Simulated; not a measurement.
# NiSi48C47: results and run times by method

The system is a supercell of composition NiSi48C47 with a charge of +1 per cell. A run at the HSE06 level (96 atoms, 1×1×1 shifted k mesh) took 33 s, on one NVIDIA GB200 GPU and 8 threads of an Arm Neoverse V2.

Cell: 96 atoms, edges of 9.234, 10.663 and 10.076 Å, angles of 90°, 10.33 Å³ per atom. Single points with forces, populations and analysis of states, computed with an electronic-structure code. Settings: a 1×1×1 shifted k mesh; spin-polarised; symmetry off. Hardware for each run: one NVIDIA GB200 GPU and 8 threads of an Arm Neoverse V2.
- r²SCAN (plane waves to 500 eV with PAW): 6.1 s; gap 0.63 eV, largest force 0.228 eV/Å, net moment 1.00 μB
- HSE06 (plane waves to 420 eV with PAW): 33 s; largest force 0.219 eV/Å

No cost ratio is given, since the runs differ in settings. At one k point in this cell, the results of HSE06 may be off.

The HSE06 run was launched with `dft run in.yaml --threads 8 --pin off --max-ram 118750MiB --runs-dir r --events-out ev --progress --plain --backend cuda --devices 0, --max-vram 170GiB`.

Times are wall-clock times, each measured once on a shared host, where other jobs can slow it. Other jobs may have used the GPU too. The program was a development build of December 2026, and later builds may differ in speed. With spin, its times can include a search for a lower state. Gaps lie between the cell's highest filled and lowest empty level on the k mesh. The results hold for the settings shown, and need not be converged.
